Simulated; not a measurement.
# Timings for B2O2: r²SCAN, CCSD(T) and more

B2O2 (SMILES [B]OB=O) has 4 atoms, and is taken here as neutral and with spin multiplicity 1. A run at the CCSD(T)/def2-TZVPP level (124 basis functions) finished in 22 s, on 1 thread of an AMD EPYC (Zen 3). Every run below took under a minute.

Neighbour distances: B–O 1.20 to 1.32 Å. Single points, run with an electronic-structure code. Each one ran with 1 thread of an AMD EPYC (Zen 3).

| Method | Basis | Energy (hartree) | Correlation energy (hartree) | HOMO–LUMO gap (eV) | Dipole (D) | Wall time | Notes |
| --- | --- | --- | --- | --- | --- | --- | --- |
| PBE0 | def2-TZVPD (154 functions) | −200.03113 | – | 6.39 | 0.75 | 10 s | also forces |
| CCSD(T) | def2-TZVPP (124 functions) | −199.88172 | −0.64467 | – | – | 22 s | 4 frozen orbitals |

No ratio is drawn from the two times, since the runs differ in settings.

Another geometry was used too. Neighbour distances: B–O 1.19 to 1.30 Å. Single point, computed with an electronic-structure code. Settings: def2-SVP (56 functions); no search from other starts. r²SCAN-D4 took 2.0 s on 1 thread of an AMD EPYC (Zen 3). Result: energy −199.91605 hartree.

The CCSD(T)/def2-TZVPP run was launched with `dft run input.yaml --threads 1 --pin off --max-ram 2610MiB --events-out events.jsonl --progress --plain --runs-dir runs`.

Times are wall-clock times, each measured once on a host shared with other jobs, which makes it rough. The times of the program are those of a development build of December 2026. Unless noted, its times include a search for a lower state from other starts. The results hold for the settings shown, and need not be converged.
